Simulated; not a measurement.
# The cost of calculations on MgLa2GeO6

The system is a periodic cell of composition MgLa2GeO6. A relaxation of cell and atoms at the r²SCAN level (10 atoms, 6×6×6 k mesh) needed 21 s, on 8 threads of an Intel Xeon 6975P-C (Granite Rapids). Every run below took under a minute.

Starting cell: 10 atoms, edges of 5.484 Å, angles of 60.6°, 11.81 Å³ per atom. Relaxations of cell and atoms, run with an electronic-structure code. Settings: a 6×6×6 k mesh; no spin polarisation. Each one ran with 8 threads of an Intel Xeon 6975P-C (Granite Rapids).

| Method | Basis | Relaxed volume (Å³/atom) | Gap (eV) | Wall time |
| --- | --- | --- | --- | --- |
| PBE | PAW, 420 eV | 12.07 | 4.22 | 12 s |
| PBEsol | PAW, 420 eV | 11.64 | 4.40 | 11 s |
| r²SCAN | PAW, 500 eV | 11.73 | 4.89 | 21 s |

No ratio to PBE is drawn for r²SCAN, since the runs differ in settings.

The r²SCAN run was launched with `dft run input.yaml --threads 8 --pin off --max-ram 16384MiB --backend cpu --events-out ev --progress --plain --runs-dir out`.

Each time is the wall time of a single run on a host shared with other jobs, which makes it rough. The times of the program are those of a development build of December 2026. Gaps are read on the k mesh, which can miss the band edges. Results belong to these settings; their convergence is not shown here.
